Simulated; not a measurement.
# The cost of calculations on SnSiNH3

SnSiNH3 has 6 atoms, and is taken here as neutral and with spin multiplicity 1. A run at the r²SCAN-D4/def2-SVP level (73 basis functions) took 1.2 s, on 2 threads of an Arm Neoverse V1. Every run below took under ten seconds.

Neighbour distances: Sn–N 2.02 Å, Si–N 1.60 Å, Sn–H 1.96 Å. No bond of normal length joins SnSiNH, H and H, which come within 0.80 Å. Single points, computed with an electronic-structure code. Each run used 2 threads of an Arm Neoverse V1.

| Method | Basis | Energy (hartree) | Wall time | Notes |
| --- | --- | --- | --- | --- |
| r²SCAN-D4 | def2-SVP (73 functions) | −560.15902 | 1.2 s | no search from other starts; core potential |
| HF | STO-3G (44 functions) | −6304.23578 | 0.30 s |  |

No cost ratio is given, since the runs differ in settings.

The r²SCAN-D4/def2-SVP run was launched with `dft run input.yaml --threads 2 --pin off --max-ram 4350MiB --events-out events.jsonl --progress --plain --runs-dir runs`.

Each time is the wall time of a single run on a shared host, where other jobs can slow it. The program was a development build of December 2026, and later builds may differ in speed. Unless noted, its times include a search for a lower state from other starts. Results belong to these settings; their convergence is not shown here.
